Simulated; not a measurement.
# ZnGa62O96: results and run times by method

The system is a supercell of composition ZnGa62O96 with a charge of −4 per cell. A run at the HSE06 level (159 atoms, 1×1×1 k mesh) finished in 32 s, on one NVIDIA H100 GPU and 4 threads of an AMD EPYC 7R13 (Zen 3). Every run below took under a minute.

Cell: 159 atoms, edges of 12.456, 12.333 and 11.754 Å, angles of 90°, 103.7° and 90°, 11.03 Å³ per atom. Single points with forces, computed with an electronic-structure code. Settings: no spin polarisation. Each one ran with one NVIDIA H100 GPU and 4 threads of an AMD EPYC 7R13 (Zen 3).

| Method | Basis | k mesh | Gap (eV) | Largest force (eV/Å) | Wall time |
| --- | --- | --- | --- | --- | --- |
| PBE | PAW (an earlier set), 420 eV | 1×1×1 shifted | 1.80 | 0.029 | 3.2 s |
| r²SCAN | PAW (an earlier set), 500 eV | 1×1×1 | 1.54 | 0.497 | 3.1 s |
| HSE06 | PAW (an earlier set), 420 eV | 1×1×1 | 2.64 | 0.657 | 32 s |

No ratio to PBE is drawn for r²SCAN or HSE06, since the runs differ in settings.

Times are wall-clock times, each measured once on a shared host, where other jobs can slow it. Other jobs may have used the GPU too. The program was a development build of December 2026, and later builds may differ in speed. Gaps lie between the cell's highest filled and lowest empty level on the k mesh. The results hold for the settings shown, and need not be converged.
